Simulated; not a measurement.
# The cost of calculations on ZrNb2N4

The system is a crystal of composition ZrNb2N4. A run at the r²SCAN level (7 atoms, 6×10×6 k mesh) took 80 s, on 1 thread of an Intel Xeon at 2.5 GHz (Skylake/Cascade Lake).

Cell: 7 atoms, space group P2/m, edges of 5.263, 3.132 and 5.498 Å, angles of 90°, 107.7° and 90°, 12.33 Å³ per atom. Single points with forces and stress, run with an electronic-structure code. Settings: a 6×10×6 k mesh; no spin polarisation. Each run used 1 thread of an Intel Xeon at 2.5 GHz (Skylake/Cascade Lake).
- PBE (plane waves to 420 eV with PAW; also bands on a path, DOS, Bader charges, populations and fields on a grid): 4.7 min; no gap, pressure 0.0 GPa, largest force 0.002 eV/Å
- r²SCAN (plane waves to 500 eV with PAW): 80 s; no gap, pressure −2.1 GPa, largest force 0.221 eV/Å

No cost ratio is given, since the runs differ in settings.

The r²SCAN run was launched with `dft run input.yaml --threads 1 --pin off --max-ram 2560MiB --backend cpu --events-out ev --progress --plain --runs-dir out`.

Each time is the wall time of a single run on a host shared with other jobs, which makes it rough. The times of the program are those of a development build of December 2026. Results belong to these settings; their convergence is not shown here.
